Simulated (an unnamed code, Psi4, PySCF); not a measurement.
# H2S: results and run times by method

H2S has 3 atoms, and is taken here as neutral and with spin multiplicity 3, which need not be its ground state. A run at the CCSDT(Q)/cc-pVTZ level (62 basis functions) finished in 9.0 s in the unnamed code, on one NVIDIA H100 GPU and 2 threads of an AMD EPYC 7R13 (Zen 3).

Neighbour distances: S–H 1.34 Å. Single points, computed with the unnamed code.

| Method | Basis | Energy (hartree) | Correlation energy (hartree) | Dipole (D) | Wall time | Hardware | Notes |
| --- | --- | --- | --- | --- | --- | --- | --- |
| PBE | cc-pVTZ (62 functions) | −399.02607 | – | – | 2.1 s | 1 thread, AMD EPYC 7R13 (Zen 3) | unrestricted |
| r²SCAN | cc-pVTZ (62 functions) | −399.17326 | – | 0.16 | 3.8 s | 1 thread, AMD EPYC 7R13 (Zen 3) | unrestricted; also forces |
| HF | cc-pVTZ (62 functions) | −398.51691 | – | – | 0.71 s | 1 thread, AMD EPYC 7R13 (Zen 3) | unrestricted |
| B3LYP | cc-pVTZ (62 functions) | −399.22336 | – | – | 2.2 s | 1 thread, AMD EPYC 7R13 (Zen 3) | unrestricted |
| r²SCANh | cc-pVTZ (62 functions) | −399.17166 | – | – | 3.6 s | 1 thread, AMD EPYC 7R13 (Zen 3) | unrestricted |
| ωB97M-V | cc-pVTZ (62 functions) | −399.16289 | – | 0.17 | 4.8 s | 1 thread, AMD EPYC 7R13 (Zen 3) | unrestricted; also forces |
| B2PLYP | cc-pVTZ (62 functions) | −399.06780 | – | – | 2.5 s | 1 thread, AMD EPYC 7R13 (Zen 3) | 5 frozen orbitals; unrestricted |
| MP2 | cc-pVDZ (28 functions) | −398.61430 | −0.12617 | – | 0.63 s | 1 thread, Arm Neoverse V2 | 5 frozen orbitals; unrestricted; no search from other starts; also forces |
| RPA@PBE | cc-pVTZ (62 functions) | −398.83736 | −0.33266 | – | 4.7 s | 1 thread, AMD EPYC 7R13 (Zen 3) | 5 frozen orbitals; unrestricted |
| MRCISD+Q(4,5) | def2-mTZVP (28 functions) | −398.65952 | – | – | 3.3 s | 1 thread, Arm Neoverse V2 | restricted open-shell |
| CCSD(T) | cc-pVTZ (62 functions) | −398.71983 | −0.20290 | – | 8.5 s | 1 thread, AMD EPYC 7R13 (Zen 3) | 5 frozen orbitals; unrestricted; also forces |
| CCSD(T) | def2-QZVPP (130 functions) | −398.74687 | −0.21751 | – | 34 s | 4 threads, Arm Neoverse V1 | 5 frozen orbitals; unrestricted |
| CCSDT(Q) | cc-pVTZ (62 functions) | −398.72101 | −0.20407 | – | 9.0 s | 1 × NVIDIA H100 + 2 threads, AMD EPYC 7R13 (Zen 3) | 5 frozen orbitals; unrestricted |

No ratio to PBE/cc-pVTZ is drawn for the higher levels, because of different hardware or settings or searches for a lower state. CCSDT(Q)/cc-pVTZ lies 1.18 millihartree below CCSD(T)/cc-pVTZ.

Neighbour distances: S–H 1.34 Å. Single points, computed with Psi4 1.11. Settings: aug-cc-pVTZ (96 functions); unrestricted.

| Method | Energy (hartree) | Correlation energy (hartree) | Dipole (D) | Notes |
| --- | --- | --- | --- | --- |
| PBE | −399.03068 | – | 1.12 |  |
| r²SCAN | −399.17688 | – | 0.12 | also forces |
| HF | −398.52125 | – | 1.82 | also forces |
| PBE0 | −399.06384 | – | 0.30 |  |
| DSD-PBEP86 | −398.89229 | – | – | 5 frozen orbitals; density fitting for correlation |
| MP2 | −398.69092 | −0.16967 | – | 5 frozen orbitals |
| MP3 | −398.71424 | −0.19299 | – | 5 frozen orbitals |
| CCSD(T) | −398.72528 | −0.20402 | – | 5 frozen orbitals |

MP2 gives 83 % of the correlation energy of CCSD(T).

The geometry is the same as just above. Single points, run with the unnamed code. Settings: unrestricted.

| Method | Basis | Energy (hartree) | Wall time | Hardware | Notes |
| --- | --- | --- | --- | --- | --- |
| PBE | aug-cc-pVTZ (96 functions) | −399.03068 | 11 s | 1 thread, Arm Neoverse V2 |  |
| full CI | 3-21G (17 functions) | −396.54353 | 1.8 s | 1 thread, Arm Neoverse V1 | 5 frozen orbitals |

No cost ratio is given, since the runs differ in hardware and settings.

The geometry is the same as just above. Single points, run with PySCF 2.14.0. Settings: SBKJC (12 functions); unrestricted; core potential. Hardware for each run: 1 thread of an Arm Neoverse V1.

| Method | Energy (hartree) | Correlation energy (hartree) | Dipole (D) |
| --- | --- | --- | --- |
| PBE | −11.06090 | – | 1.36 |
| r²SCAN | −11.06737 | – | 1.34 |
| PBE0 | −11.05944 | – | 1.35 |
| B2PLYP | −10.97741 | – | – |
| MP2 | −10.85515 | −0.03746 | – |
| CISD | −10.86943 | −0.05174 | – |
| CCSD(T) | −10.87075 | −0.05306 | – |
| CCSDT | −10.87094 | −0.05325 | – |

No ratio to PBE is drawn for the higher levels, because of a very short run.

The CCSDT(Q)/cc-pVTZ run was launched with `dft run in.yaml --threads 2 --pin off --events-out ev --progress --plain --max-ram 16896MiB --backend cuda --devices 0, --max-vram 18GiB`.

Times are wall-clock times, each measured once on a host shared with other jobs, which makes it rough. Other jobs may have used the GPU too. The times of the unnamed code are those of a development build of December 2026. Unless noted, its times include a search for a lower state from other starts. Results belong to these settings; their convergence is not shown here.
